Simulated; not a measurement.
# What PBE and HSE06 cost for Mo18HTe35

The system is a supercell of composition Mo18HTe35 with a charge of −1 per cell. A run at the HSE06 level (54 atoms, 1×1×1 shifted k mesh) finished in 2.5 min, on one NVIDIA H100 GPU and 2 threads of an AMD EPYC 7R13 (Zen 3), building on an earlier run. Every run below took under five minutes.

Cell: 54 atoms, edges of 10.419, 10.419 and 13.773 Å, angles of 90°, 90° and 120°, 23.98 Å³ per atom. Single points with forces, run with an electronic-structure code. Settings: a 1×1×1 shifted k mesh; spin-polarised; total moment held. Each one ran with one NVIDIA H100 GPU and 2 threads of an AMD EPYC 7R13 (Zen 3).

| Method | Basis | Gap (eV) | Largest force (eV/Å) | Net moment (μB) | Wall time | Notes |
| --- | --- | --- | --- | --- | --- | --- |
| PBE | PAW (an earlier set), 550 eV | 0.19 | 0.009 | 2.00 | 5.1 s |  |
| r²SCAN | PAW (an earlier set), 500 eV | 0.38 | 0.360 | 2.00 | 16 s |  |
| HSE06 | PAW (an earlier set), 420 eV | – | 0.637 | – | 2.5 min | started from an earlier run; also populations, field gradients and analysis of states |

No ratio to PBE is drawn for r²SCAN or HSE06, since the runs differ in settings. At one k point in this cell, the results of HSE06 may be off.

Each time is the wall time of a single run on a host shared with other jobs, which makes it rough. Other jobs may have used the GPU too. The program was a development build of December 2026, and later builds may differ in speed. With spin, its times can include a search for a lower state. Gaps lie between the cell's highest filled and lowest empty level on the k mesh. Results belong to these settings; their convergence is not shown here.
